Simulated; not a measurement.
# Timings for BeAl32N32: PBEsol and HSE06

The system is a supercell of composition BeAl32N32. A run at the HSE06 level (65 atoms, 1×1×1 shifted k mesh) finished in 7.5 s, on one NVIDIA GB200 GPU and 8 threads of an Arm Neoverse V2. Every run below took under ten seconds.

Cell: 65 atoms, edges of 8.755 Å, angles of 90°, 10.33 Å³ per atom. Single point with forces, populations and analysis of states, computed with an electronic-structure code. Settings: plane waves to 420 eV with PAW; a 1×1×1 shifted k mesh; no spin polarisation; symmetry off. HSE06 took 7.5 s on one NVIDIA GB200 GPU and 8 threads of an Arm Neoverse V2. Result: gap 1.66 eV, largest force 0.448 eV/Å.

Starting cell: 65 atoms, edges of 8.755 Å, angles of 90°, 10.33 Å³ per atom. Its atoms' positions may differ from those above. Relaxation of the atoms, run with an electronic-structure code. Further output: populations. Settings: plane waves to 420 eV with PAW; a 1×1×1 shifted k mesh; no spin polarisation; symmetry off. PBEsol took 6.4 s on one NVIDIA GB200 GPU and 8 threads of an Arm Neoverse V2. Result: gap 0.97 eV.

The HSE06 run was launched with `dft run in.yaml --threads 8 --pin off --max-ram 118750MiB --runs-dir r --events-out ev --progress --plain --backend cuda --devices 0, --max-vram 170GiB`.

Each time is the wall time of a single run on a host shared with other jobs, which makes it rough. Other jobs may have used the GPU too. The program was a development build of December 2026, and later builds may differ in speed. Gaps lie between the cell's highest filled and lowest empty level on the k mesh. The 1×1×1 mesh is coarse, and a denser one would cost more. The results hold for the settings shown, and need not be converged.
